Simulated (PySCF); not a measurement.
# C4H7F3Si: results and run times by method

C4H7F3Si (SMILES FC(F)=C(F)CC[SiH3]) has 15 atoms, and is taken here as neutral and with spin multiplicity 1. An NMR calculation at the PBE0/pcSseg-1 level (178 basis functions) finished in 16 s in PySCF, on 1 thread of an Intel Xeon 6975P-C (Granite Rapids). Every run below took under a minute.

Neighbour distances include: Si–C 1.89 Å, C–F 1.31 to 1.34 Å, C–C 1.33 to 1.53 Å, Si–H 1.49 to 1.50 Å. TDDFT calculation with polarisability, computed with PySCF 2.14.0 (with in-house routines). Settings: def2-SVPD (229 functions); density fitting; continuum solvent, benzene. CAM-B3LYP (6 singlets) took 32 s on 1 thread of an Intel Xeon 6975P-C (Granite Rapids). Result: lowest singlet excitation 6.49 eV, HOMO–LUMO gap 9.59 eV.

The geometry is the same as above. NMR calculation, run with PySCF 2.14.0 (with in-house routines). Settings: pcSseg-1 (178 functions); density fitting; continuum solvent, cyclohexane. PBE0 took 16 s on 1 thread of an Intel Xeon 6975P-C (Granite Rapids). Result: mean C shielding 102.2 ppm, mean H shielding 28.66 ppm, HOMO–LUMO gap 7.61 eV.

Each time is the wall time of a single run on a shared host, where other jobs can slow it. Results belong to these settings; their convergence is not shown here.
